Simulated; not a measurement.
# What HF and r²SCAN cost for C4H5ClN2S

C4H5ClN2S (SMILES NCc1cnsc1Cl) has 13 atoms, and is taken here as neutral and with spin multiplicity 1. A run at the r²SCAN-D4/def2-SVP level (145 basis functions) needed 2.2 s, on 4 threads of an Arm Neoverse V1.

Neighbour distances include: C–Cl 1.71 Å, N–S 1.63 Å, C–S 1.73 Å, C–N 1.31 to 1.45 Å. Single points, computed with an electronic-structure code. Each run used 4 threads of an Arm Neoverse V1.

| Method | Basis | Energy (hartree) | Wall time | Notes |
| --- | --- | --- | --- | --- |
| r²SCAN-D4 | def2-SVP (145 functions) | −1122.63546 | 2.2 s | no search from other starts |
| HF | STO-3G (53 functions) | −1107.72331 | 0.26 s |  |

No cost ratio is given, since the runs differ in settings.

The r²SCAN-D4/def2-SVP run was launched with `dft run input.yaml --threads 4 --pin off --max-ram 7830MiB --events-out events.jsonl --progress --plain --runs-dir runs`.

Times are wall-clock times, each measured once on a host shared with other jobs, which makes it rough. The program was a development build of December 2026, and later builds may differ in speed. Unless noted, its times include a search for a lower state from other starts. The results hold for the settings shown, and need not be converged.
